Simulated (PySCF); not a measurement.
# What PW91 and PBE0 cost for C5H14BN

C5H14BN (SMILES CC(C)BN(C)C) has 21 atoms, and is taken here as neutral and with spin multiplicity 1. An NMR calculation at the PBE0/pcSseg-1 level (189 basis functions) finished in 17 s in PySCF, on 1 thread of an AMD EPYC 9R45 (Zen 5). Every run below took under a minute.

Neighbour distances include: C–N 1.44 to 1.45 Å, C–C 1.53 Å, B–N 1.38 Å, B–C 1.61 Å. NMR calculations with field gradients, computed with PySCF 2.14.0 (with in-house routines). Settings: density fitting. Each one ran with 1 thread of an AMD EPYC 9R45 (Zen 5).
- PW91 (6-311G**, 210 functions; also fields on a grid): 26 s; mean C shielding 154.0 ppm, mean H shielding 29.75 ppm, HOMO–LUMO gap 5.67 eV
- PBE0 (pcSseg-1, 189 functions): 17 s; mean C shielding 156.6 ppm, mean H shielding 29.53 ppm, HOMO–LUMO gap 7.87 eV
- ωB97X (ANO-RCC-VDZP, 168 functions): 41 s; mean C shielding 164.5 ppm, mean H shielding 29.75 ppm, HOMO–LUMO gap 11.65 eV

No ratio to PW91/6-311G** is drawn for PBE0/pcSseg-1 or ωB97X/ANO-RCC-VDZP, since the runs differ in settings.

Each time is the wall time of a single run on a shared host, where other jobs can slow it. Results belong to these settings; their convergence is not shown here.
